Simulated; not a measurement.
# How long does CCSD(T) take for C5H4OS2?

C5H4OS2 (SMILES O=Cc1ccsc1S) has 12 atoms, and is taken here as neutral and with spin multiplicity 1. A run at the CCSD(T)/def2-SVP level (140 basis functions) needed 79 s, on 2 threads of an Intel Xeon at 2.5 GHz (Skylake/Cascade Lake). Every run below took under five minutes.

Neighbour distances include: C–S 1.73 to 1.74 Å, C–O 1.22 Å, C–C 1.37 to 1.46 Å, S–H 1.36 Å. Single points, computed with an electronic-structure code. Each one ran with 2 threads of an Intel Xeon at 2.5 GHz (Skylake/Cascade Lake).
- MP2 (def2-TZVPP, 326 functions; 16 frozen orbitals): 51 s; energy −1063.04984 hartree, correlation energy −1.36597 hartree
- CCSD(T) (def2-SVP, 140 functions; 16 frozen orbitals): 79 s; energy −1062.28805 hartree, correlation energy −1.18762 hartree

No ratio is drawn from the two times, since the runs differ in settings.

Another geometry was used too. Neighbour distances include: C–S 1.73 to 1.74 Å, C–O 1.21 Å, C–C 1.35 to 1.45 Å, S–H 1.34 Å. Single point, run with an electronic-structure code. Settings: def2-SVP (140 functions); no search from other starts. r²SCAN-D4 took 6.9 s on 2 threads of an Intel Xeon at 2.5 GHz (Skylake/Cascade Lake). Result: energy −1063.87885 hartree, HOMO–LUMO gap 3.37 eV.

The CCSD(T)/def2-SVP run was launched with `dft run input.yaml --threads 2 --pin off --max-ram 5220MiB --events-out events.jsonl --progress --plain --runs-dir runs`.

Each time is the wall time of a single run on a shared host, where other jobs can slow it. The program was a development build of December 2026, and later builds may differ in speed. Unless noted, its times include a search for a lower state from other starts. Results belong to these settings; their convergence is not shown here.
